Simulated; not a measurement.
# The cost of calculations on B4H3

B4H3 has 7 atoms, and is taken here with a charge of +1 and with spin multiplicity 1. A run at the CCSD(T)/def2-TZVPP level (166 basis functions) finished in 9.0 s, on 4 threads of an Arm Neoverse V1, building on an earlier run. Every run below took under ten seconds.

Neighbour distances: B–B 1.52 to 1.76 Å, B–H 1.17 to 1.18 Å. Single points, computed with an electronic-structure code. Settings: no search from other starts; started from an earlier run. Hardware for each run: 4 threads of an Arm Neoverse V1.

| Method | Basis | Energy (hartree) | Correlation energy (hartree) | HOMO–LUMO gap (eV) | Wall time | Notes |
| --- | --- | --- | --- | --- | --- | --- |
| PBE-D4 | def2-TZVP (142 functions) | −100.58832 | – | 0.99 | 0.70 s |  |
| r²SCAN-D4 | def2-TZVP (142 functions) | −100.68283 | – | 1.27 | 1.4 s |  |
| PBE0-D4 | def2-TZVP (142 functions) | −100.60453 | – | 2.88 | 0.90 s |  |
| CCSD(T) | def2-TZVPP (166 functions) | −100.47121 | −0.43459 | – | 9.0 s | 4 frozen orbitals |

No ratio to PBE-D4/def2-TZVP is drawn for r²SCAN-D4/def2-TZVP, PBE0-D4/def2-TZVP or CCSD(T)/def2-TZVPP, because of different settings or a start from an earlier run.

The CCSD(T)/def2-TZVPP run was launched with `dft run in.yaml --threads 4 --pin off --events-out ev --progress --plain --max-ram 3916MiB`.

Times are wall-clock times, each measured once on a host shared with other jobs, which makes it rough. The times of the program are those of a development build of December 2026. Results belong to these settings; their convergence is not shown here.
